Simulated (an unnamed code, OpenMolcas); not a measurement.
# The cost of calculations on B5

B5 has 5 atoms, and is taken here with a charge of −1 and with spin multiplicity 1. A run at the O3LYP/aug-pcseg-2 level (230 basis functions) finished in 4.5 min in OpenMolcas, on 1 thread of an Arm Neoverse V2.

Neighbour distances: B–B 1.43 to 1.52 Å. Single point, run with OpenMolcas 26.06. Settings: aug-pcseg-2 (230 functions); RICD fitting. O3LYP took 4.5 min on 1 thread of an Arm Neoverse V2. Result: energy −123.84638 hartree, HOMO–LUMO gap 0.33 eV.

Another geometry was used too. Neighbour distances: B–B 1.53 to 1.57 Å. Single point, computed with the unnamed code. Settings: ANO-RCC-VTZP (150 functions); LC-ωPBE. Result: energy −123.76300 hartree.

The O3LYP/aug-pcseg-2 run was launched with `pymolcas job.input > job.log`.

Each time is the wall time of a single run on a shared host, where other jobs can slow it. The unnamed code was a development build of December 2026. Results belong to these settings; their convergence is not shown here.
